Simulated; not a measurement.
# C5H7Cl3 at 3 levels of theory: results, times and hardware

C5H7Cl3 (SMILES CC(Cl)CC=C(Cl)Cl) has 15 atoms, and is taken here as neutral and with spin multiplicity 1. A run at the CCSD(T)/def2-SVP level (159 basis functions) finished in 35 s, on 4 threads of an Arm Neoverse V2. Every run below took under a minute.

Neighbour distances: C–Cl 1.73 to 1.83 Å, C–C 1.34 to 1.53 Å, C–H 1.09 to 1.11 Å. Single points, run with an electronic-structure code. Hardware for each run: 4 threads of an Arm Neoverse V2.
- MP2 (def2-TZVPP, 379 functions; 20 frozen orbitals): 11 s; energy −1573.40504 hartree, correlation energy −1.40816 hartree
- CCSD(T) (def2-SVP, 159 functions; 20 frozen orbitals): 35 s; energy −1572.52149 hartree, correlation energy −1.21405 hartree

No ratio is drawn from the two times, since the runs differ in settings.

Another geometry was used too. Neighbour distances: C–Cl 1.72 to 1.80 Å, C–C 1.33 to 1.53 Å, C–H 1.08 to 1.09 Å. Single point, run with an electronic-structure code. Settings: def2-SVP (159 functions); no search from other starts. r²SCAN-D4 took 2.0 s on 4 threads of an Arm Neoverse V2. Result: energy −1574.55045 hartree.

The CCSD(T)/def2-SVP run was launched with `dft run input.yaml --threads 4 --pin off --max-ram 7830MiB --events-out events.jsonl --progress --plain --runs-dir runs`.

Times are wall-clock times, each measured once on a host shared with other jobs, which makes it rough. The program was a development build of December 2026, and later builds may differ in speed. Unless noted, its times include a search for a lower state from other starts. The results hold for the settings shown, and need not be converged.
